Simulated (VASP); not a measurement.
# Mg5Cu: results and run times by method

The system is a crystal of composition Mg5Cu. A run at the r²SCAN level (6 atoms, 6×6×5 k mesh) finished in 3.3 min in VASP, with 1 MPI rank on an Intel Xeon. Every run below took under five minutes.

Cell: 6 atoms, space group P-62m, edges of 5.313, 5.313 and 4.882 Å, angles of 90°, 90° and 120°, 19.89 Å³ per atom. Single points with forces and stress, run with VASP 6.6.1. Settings: a 6×6×5 k mesh; no spin polarisation. Each one ran with 1 MPI rank on an Intel Xeon.
- LDA (plane waves to 600 eV with PAW (Cu, Mg)): 43 s; no gap, pressure −3.1 GPa, largest force 0.035 eV/Å
- PBEsol (plane waves to 600 eV with PAW (Cu, Mg)): 48 s; no gap, pressure −0.7 GPa, largest force 0.015 eV/Å
- r²SCAN (plane waves to 660 eV with PAW (Cu, Mg)): 3.3 min; no gap, pressure −0.7 GPa, largest force 0.014 eV/Å

No ratio to LDA is drawn for r²SCAN, since the runs differ in settings. The time of r²SCAN includes a first step with PBE, which took 60 s.

Each step of the r²SCAN run was launched with `mpirun -np 1 vasp_std > vasp.out`.

Each time is the wall time of a single run on a host shared with other jobs, which makes it rough. The results hold for the settings shown, and need not be converged.
